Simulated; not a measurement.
# How long does r²SCAN take for C2H3CaCl?

C2H3CaCl has 7 atoms, and is taken here as neutral and with spin multiplicity 3, which need not be its ground state. A run at the r²SCAN-D4/def2-SVP level (85 basis functions) took 3.6 s, on 2 threads of an Arm Neoverse V2.

Neighbour distances: Ca–Cl 2.43 Å, Ca–C 3.09 Å, C–C 1.30 Å, C–H 1.08 to 1.09 Å. Single points, run with an electronic-structure code. Settings: unrestricted. Hardware for each run: 2 threads of an Arm Neoverse V2.

| Method | Basis | Energy (hartree) | Wall time | Notes |
| --- | --- | --- | --- | --- |
| r²SCAN-D4 | def2-SVP (85 functions) | −1215.35764 | 3.6 s | no search from other starts |
| HF | STO-3G (35 functions) | −1201.05149 | 0.24 s |  |

No ratio is drawn from the two times, since the runs differ in settings. ⟨S²⟩ of the unrestricted determinant reaches 2.30, against 2.00 for a pure spin state.

The r²SCAN-D4/def2-SVP run was launched with `dft run input.yaml --threads 2 --pin off --max-ram 4350MiB --events-out events.jsonl --progress --plain --runs-dir runs`.

Each time is the wall time of a single run on a host shared with other jobs, which makes it rough. The times of the program are those of a development build of December 2026. Unless noted, its times include a search for a lower state from other starts. The results hold for the settings shown, and need not be converged.
